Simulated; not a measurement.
The cost of calculations on C3H5NO2

C3H5NO2 (SMILES O=C=CNCO) has 11 atoms, and is taken here as neutral and with spin multiplicity 1. A run at the CCSD(T)/def2-TZVPP level (256 basis functions) needed 4.1 min, on 4 threads of an Arm Neoverse V1. Every run below took under five minutes.

Neighbour distances include: C–O 1.16 to 1.40 Å, C–N 1.42 to 1.44 Å, C–C 1.32 Å, O–H 0.96 Å. Single points, run with an electronic-structure code. Hardware for each run: 4 threads of an Arm Neoverse V1.

Method     Basis                       Energy (hartree)  Correlation energy (hartree)  HOMO–LUMO gap (eV)  Dipole (D)  Wall time  Notes
PBE-D4     def2-TZVPP (256 functions)  −322.23932        –                             3.07                1.42        2.5 s      also forces
r²SCAN-D4  def2-TZVPP (256 functions)  −322.42712        –                             3.56                1.44        4.8 s      also forces
B3LYP-D4   def2-TZVPP (256 functions)  −322.61371        –                             5.01                1.43        4.1 s      also forces
PBE0-D4    def2-TZVPP (256 functions)  −322.24139        –                             5.50                –           2.8 s
ωB97X-V    def2-TZVPP (256 functions)  −322.49296        –                             10.21               –           7.5 s
B2PLYP     def2-TZVPP (256 functions)  −322.35684        –                             –                   –           6.0 s      6 frozen orbitals
MP2        def2-QZVPP (492 functions)  −322.00475        −1.23182                      –                   –           25 s       6 frozen orbitals
CCSD(T)    def2-TZVPP (256 functions)  −321.97871        −1.22041                      –                   –           4.1 min    6 frozen orbitals

On like hardware and at like settings, r²SCAN-D4/def2-TZVPP took about 1.9 times as long as PBE-D4/def2-TZVPP, and B3LYP-D4/def2-TZVPP about 1.7 times. No ratio to PBE-D4/def2-TZVPP is drawn for the other higher levels, since the runs differ in settings.

The CCSD(T)/def2-TZVPP run was launched with:
    dft run in.yaml --threads 4 --pin off --events-out ev --progress --plain --max-ram 10444MiB

Each time is the wall time of a single run on a shared host, where other jobs can slow it. The program was a development build of December 2026, and later builds may differ in speed. Unless noted, its times include a search for a lower state from other starts. The results hold for the settings shown, and need not be converged.
